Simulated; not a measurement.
How long does r²SCAN take for C2H5AlBr?

C2H5AlBr (SMILES C[CH][AlH][Br]) has 9 atoms, and is taken here as neutral and with spin multiplicity 2. A run at the r²SCAN-D4/def2-SVP level (103 basis functions) needed 2.4 s, on 2 threads of an Intel Xeon 6975P-C (Granite Rapids). Every run below took under ten seconds.

Neighbour distances include: Al–Br 2.25 Å, Al–C 1.94 Å, C–C 1.49 Å, Al–H 1.53 Å. Single points, computed with an electronic-structure code. Settings: unrestricted. Each run used 2 threads of an Intel Xeon 6975P-C (Granite Rapids).

Method     Basis                     Energy (hartree)  Wall time  Notes
r²SCAN-D4  def2-SVP (103 functions)  −2895.28827       2.4 s      no search from other starts
HF         STO-3G (42 functions)     −2861.44825       0.28 s

No cost ratio is given, since the runs differ in settings.

The r²SCAN-D4/def2-SVP run was launched with:
    dft run input.yaml --threads 2 --pin off --max-ram 4350MiB --events-out events.jsonl --progress --plain --runs-dir runs

Times are wall-clock times, each measured once on a shared host, where other jobs can slow it. The program was a development build of December 2026, and later builds may differ in speed. Unless noted, its times include a search for a lower state from other starts. The results hold for the settings shown, and need not be converged.
